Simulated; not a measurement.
Ta3AlC2: results and run times by method

The system is a crystal of composition Ta3AlC2. A relaxation of cell and atoms at the r²SCAN level (12 atoms, 12×12×2 k mesh) needed 3.2 min, on 1 thread of an Arm Neoverse V2.

Starting cell: 12 atoms, space group P6_3/mmc, edges of 3.089, 3.089 and 19.220 Å, angles of 90°, 90° and 120°, 13.23 Å³ per atom. Relaxations of cell and atoms, computed with an electronic-structure code. Settings: no spin polarisation.

Method  Basis        k mesh   Relaxed volume (Å³/atom)  Gap (eV)  Wall time  Hardware
PBE     PAW, 420 eV  15×15×2  13.36                     none      3.6 min    1 thread, Arm Neoverse V1
r²SCAN  PAW, 500 eV  12×12×2  13.21                     none      3.2 min    1 thread, Arm Neoverse V2

No cost ratio is given, since the runs differ in hardware and settings.

The r²SCAN run was launched with:
    dft run input.yaml --threads 1 --pin off --max-ram 2560MiB --backend cpu --events-out ev --progress --plain --runs-dir out

Times are wall-clock times, each measured once on a host shared with other jobs, which makes it rough. The times of the program are those of a development build of December 2026. The results hold for the settings shown, and need not be converged.
